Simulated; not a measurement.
# C3H2Se at 6 levels of theory: results, times and hardware

C3H2Se (SMILES [Se]=c1cc1) has 6 atoms, and is taken here as neutral and with spin multiplicity 1. A run at the CCSD(T)/def2-TZVPP level (169 basis functions) finished in 24 s, on 2 threads of an Arm Neoverse V2. Every run below took under a minute.

Neighbour distances: C–Se 1.76 Å, C–C 1.33 to 1.41 Å, C–H 1.08 Å. Single points, computed with an electronic-structure code. Settings: def2-TZVPP (169 functions). Each one ran with 2 threads of an Arm Neoverse V2.

| Method | Energy (hartree) | Correlation energy (hartree) | HOMO–LUMO gap (eV) | Wall time | Notes |
| --- | --- | --- | --- | --- | --- |
| PBE-D4 | −2516.50734 | – | – | 2.2 s |  |
| r²SCAN-D4 | −2516.93013 | – | – | 4.6 s |  |
| B3LYP-D4 | −2517.05353 | – | – | 3.0 s |  |
| PBE0-D4 | −2516.58830 | – | 4.20 | 3.0 s |  |
| ωB97M-V | −2516.82994 | – | – | 9.5 s |  |
| CCSD(T) | −2515.31204 | −0.75995 | – | 24 s | 12 frozen orbitals |

With matching settings and hardware, r²SCAN-D4 took about 2.1 times as long as PBE-D4, ωB97M-V about 4.4 times and CCSD(T) about 11 times.

The CCSD(T) run was launched with `dft run in.yaml --threads 2 --pin off --events-out ev --progress --plain --max-ram 4352MiB`.

Each time is the wall time of a single run on a host shared with other jobs, which makes it rough. The program was a development build of December 2026, and later builds may differ in speed. Unless noted, its times include a search for a lower state from other starts. The results hold for the settings shown, and need not be converged.
